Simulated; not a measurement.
CH9B2N at 2 levels of theory: results, times and hardware

CH9B2N (SMILES [BH3-][NH2+]BC) has 13 atoms, and is taken here as neutral and with spin multiplicity 1. A run at the r²SCAN-D4/def2-SVP level (101 basis functions) finished in 4.8 s, on 2 threads of an AMD EPYC (Zen 3). Every run below took under ten seconds.

Neighbour distances include: B–N 1.44 to 1.76 Å, B–C 1.57 Å, N–H 1.01 Å, C–H 1.09 Å. Single points, run with an electronic-structure code. Hardware for each run: 2 threads of an AMD EPYC (Zen 3).

Method     Basis                     Energy (hartree)  Wall time  Notes
r²SCAN-D4  def2-SVP (101 functions)  −147.78274        4.8 s      no search from other starts
HF         STO-3G (29 functions)     −145.16656        0.93 s

No ratio is drawn from the two times, since the runs differ in settings.

The r²SCAN-D4/def2-SVP run was launched with:
    dft run input.yaml --threads 2 --pin off --max-ram 4350MiB --events-out events.jsonl --progress --plain --runs-dir runs

Times are wall-clock times, each measured once on a host shared with other jobs, which makes it rough. The program was a development build of December 2026, and later builds may differ in speed. Unless noted, its times include a search for a lower state from other starts. Results belong to these settings; their convergence is not shown here.
